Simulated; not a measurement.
# Timings for ZnSnH3Cl: r²SCAN, CCSD(T) and more

ZnSnH3Cl has 6 atoms, and is taken here as neutral and with spin multiplicity 1. A run at the CCSD(T)/def2-TZVP level (153 basis functions) needed 60 s, on 2 threads of an Intel Xeon Platinum 8259CL (Cascade Lake).

Neighbour distances include: Zn–Sn 2.79 Å, Sn–Cl 2.63 Å, Zn–Cl 2.49 Å, Sn–H 1.92 Å. Single points, run with an electronic-structure code. Settings: core potential. Each one ran with 2 threads of an Intel Xeon Platinum 8259CL (Cascade Lake).
- PBE0 (def2-TZVPD, 180 functions; also forces): 7.5 s; energy −2455.35506 hartree, HOMO–LUMO gap 5.77 eV, dipole 3.29 D
- CCSD(T) (def2-TZVP, 153 functions; 14 frozen orbitals): 60 s; energy −2453.60493 hartree, correlation energy −1.16330 hartree

No cost ratio is given, since the runs differ in settings.

Another geometry was used too. Neighbour distances include: Zn–Sn 2.78 Å, Sn–Cl 2.67 Å, Zn–Cl 2.14 Å, Sn–H 1.73 to 1.74 Å. Single point, run with an electronic-structure code. Settings: def2-SVP (90 functions); no search from other starts; core potential. r²SCAN-D4 took 1.7 s on 2 threads of an Intel Xeon Platinum 8259CL (Cascade Lake). Result: energy −2455.34398 hartree, HOMO–LUMO gap 3.48 eV.

The CCSD(T)/def2-TZVP run was launched with `dft run input.yaml --threads 2 --pin off --max-ram 4350MiB --events-out events.jsonl --progress --plain --runs-dir runs`.

Times are wall-clock times, each measured once on a shared host, where other jobs can slow it. The times of the program are those of a development build of December 2026. Unless noted, its times include a search for a lower state from other starts. Results belong to these settings; their convergence is not shown here.
